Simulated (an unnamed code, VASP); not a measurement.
# How long does r²SCAN take for NaPuO2?

The system is a crystal of composition NaPuO2. A run at the r²SCAN level (4 atoms, 12×12×12 k mesh) took 27 s in the unnamed code, on 4 threads of an Arm Neoverse V1.

Cell: 4 atoms, space group R-3m, edges of 5.965 Å, angles of 34.3°, 15.02 Å³ per atom. Single point with forces, stress and populations, run with VASP 6.6.1. Settings: plane waves to 600 eV with PAW (Na_pv, O, Pu); a 6×6×6 k mesh; spin-polarised; PBE with 1 MPI rank on an AMD EPYC 7R13 (Zen 3). Result: no gap, pressure −0.6 GPa, largest force 0.033 eV/Å, net moment 5.00 μB.

Another cell: 4 atoms, space group R-3m, edges of 5.868 Å, angles of 35°, 14.82 Å³ per atom. Single point with forces and stress, run with the unnamed code. Settings: plane waves to 500 eV with PAW; a 12×12×12 k mesh; no spin polarisation. r²SCAN took 27 s on 4 threads of an Arm Neoverse V1. Result: no gap, pressure −6.7 GPa, largest force 0.257 eV/Å.

The r²SCAN run was launched with `dft run input.yaml --threads 4 --pin off --max-ram 6144MiB --backend cpu --events-out ev --progress --plain --runs-dir out`.

Times are wall-clock times, each measured once on a shared host, where other jobs can slow it. The unnamed code was a development build of December 2026, and later builds may differ in speed. Some runs may not have reached the lowest state. Results belong to these settings; their convergence is not shown here.
